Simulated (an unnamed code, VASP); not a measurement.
# How long does LC-ωPBE take for PbSe2?

The system is a crystal of composition PbSe2. A run at the LC-ωPBE level (6 atoms, 4×4×4 k mesh) finished in 1.9 min in the unnamed code, on 4 threads of an Arm Neoverse V1.

Cell: 6 atoms, space group I4/mcm, edges of 6.021 Å, angles of 115.1°, 115.1° and 98.7°, 27.29 Å³ per atom. Single points with forces, stress and populations, computed with the unnamed code. Settings: a 4×4×4 k mesh; no spin polarisation. Each run used 4 threads of an Arm Neoverse V1.
- PBE (plane waves to 420 eV with PAW; also fields on a grid): 3.2 s; no gap, pressure 0.9 GPa, largest force 0.011 eV/Å
- LC-ωPBE (plane waves to 420 eV with PAW; also DOS and fields on a grid): 1.9 min; gap 4.20 eV, pressure −2.4 GPa, largest force 0.747 eV/Å
- r²SCAN0 (plane waves to 500 eV with PAW; also DOS): 1.8 min; gap 1.12 eV, pressure −1.1 GPa, largest force 0.501 eV/Å

No ratio to PBE is drawn for LC-ωPBE or r²SCAN0, since the runs differ in settings. LC-ωPBE gives a gap of 4.20 eV where PBE gives none.

Another cell: 6 atoms, space group I4/mcm, edges of 6.017 Å, angles of 114.9°, 114.9° and 99.1°, 27.29 Å³ per atom. Single points with forces and stress, run with VASP 6.6.1. Settings: plane waves to 520 eV with PAW (Pb_d, Se); no spin polarisation.
- PBE (6×6×6 mesh): no gap, pressure 1.1 GPa, largest force 0.247 eV/Å
- r²SCAN (8×8×8 mesh): gap 0.09 eV, pressure 0.0 GPa, largest force 0.010 eV/Å

The LC-ωPBE run was launched with `dft run input.yaml --threads 4 --pin off --max-ram 8192MiB --backend cpu --events-out ev --progress --plain --runs-dir out`.

Each time is the wall time of a single run on a shared host, where other jobs can slow it. The times of the unnamed code are those of a development build of December 2026. Gaps are read on the k mesh, which can miss the band edges. Results belong to these settings; their convergence is not shown here.
